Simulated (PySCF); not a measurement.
C12H18O5: results and run times by method

C12H18O5 (SMILES c1cc2oc1COCCOCCOCCOC2) has 35 atoms, and is taken here as neutral and with spin multiplicity 1. An NMR calculation at the PBE0/pcSseg-2 level (864 basis functions) took 2.0 min in PySCF, on 2 threads of an Arm Neoverse V1. Every run below took under five minutes.

Neighbour distances: C–O 1.35 to 1.41 Å, C–C 1.36 to 1.52 Å, C–H 1.09 to 1.11 Å. NMR calculations, computed with PySCF 2.14.0 (with in-house routines). Settings: pcSseg-2 (864 functions); density fitting. Each one ran with 2 threads of an Arm Neoverse V1.

Method  Mean C shielding (ppm)  Mean H shielding (ppm)  HOMO–LUMO gap (eV)  Wall time
PBE0    88.0                    27.27                   6.35                2.0 min
WP04    75.1                    27.77                   5.37                2.1 min

No ratio is drawn from the two times, since the runs differ in settings.

Each time is the wall time of a single run on a host shared with other jobs, which makes it rough. Results belong to these settings; their convergence is not shown here.
